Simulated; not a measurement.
# What PBE and HSE06 cost for Ga16AlN16

The system is a supercell of composition Ga16AlN16 with a charge of +1 per cell. A run at the HSE06 level (33 atoms, 1×1×1 shifted k mesh) finished in 42 s, on 8 threads of an Arm Neoverse V2.

Cell: 33 atoms, edges of 6.437, 6.437 and 10.487 Å, angles of 90°, 90° and 120°, 11.40 Å³ per atom. Single points with forces, computed with an electronic-structure code. Settings: no spin polarisation. Each run used 8 threads of an Arm Neoverse V2.

| Method | Basis | k mesh | Gap (eV) | Largest force (eV/Å) | Wall time |
| --- | --- | --- | --- | --- | --- |
| LDA | PAW (an earlier set), 420 eV | 1×1×1 shifted | 1.28 | 0.231 | 2.7 s |
| PBE | PAW (an earlier set), 420 eV | 2×2×2 shifted | 0.75 | 0.582 | 8.6 s |
| r²SCAN | PAW (an earlier set), 500 eV | 1×1×1 shifted | 1.55 | 0.239 | 4.9 s |
| HSE06 | PAW (an earlier set), 420 eV | 1×1×1 shifted | 2.29 | 0.323 | 42 s |

With matching settings and hardware, HSE06 took about 16 times as long as LDA. No ratio to LDA is drawn for r²SCAN, since the runs differ in settings. The gap is 1.01 eV wider with HSE06 than with LDA. At one k point in this cell, the results of HSE06 may be off.

The HSE06 run was launched with `dft run input.yaml --threads 8 --pin off --max-ram 19783MiB --backend cpu --events-out ev --progress --plain --runs-dir out`.

Each time is the wall time of a single run on a host shared with other jobs, which makes it rough. The times of the program are those of a development build of December 2026. Gaps lie between the cell's highest filled and lowest empty level on the k mesh. The 1×1×1 mesh is coarse, and a denser one would cost more. Results belong to these settings; their convergence is not shown here.
